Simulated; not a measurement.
How long does r²SCAN take for CaMn2Bi2?

The system is a crystal of composition CaMn2Bi2. A relaxation of cell and atoms at the r²SCAN level (5 atoms, 10×10×6 k mesh) needed 5.2 min, on 8 threads of an Arm Neoverse N1. Every run below took under ten minutes.

Starting cell: 5 atoms, space group P-3m1, edges of 4.626, 4.626 and 7.729 Å, angles of 90°, 90° and 120°, 28.65 Å³ per atom. Relaxations of cell and atoms, run with an electronic-structure code.

Method  Basis        k mesh   Relaxed volume (Å³/atom)  Gap (eV)  Wall time  Hardware                                    Notes
PBE     PAW, 420 eV  12×12×6  23.18                     none      6.9 min    1 thread, Intel Xeon at 2.6 GHz (Ice Lake)  no spin polarisation
r²SCAN  PAW, 500 eV  10×10×6  28.20                     0.51      5.2 min    8 threads, Arm Neoverse N1                  spin-polarised; also populations

No cost ratio is given, since the runs differ in hardware and settings.

The r²SCAN run was launched with:
    dft run input.yaml --threads 8 --pin off --max-ram 12288MiB --backend cpu --events-out ev --progress --plain --runs-dir out

Times are wall-clock times, each measured once on a shared host, where other jobs can slow it. The program was a development build of December 2026, and later builds may differ in speed. With spin, its times can include a search for a lower state. Gaps are read on the k mesh, which can miss the band edges. Some runs may not have reached the lowest state. Results belong to these settings; their convergence is not shown here.
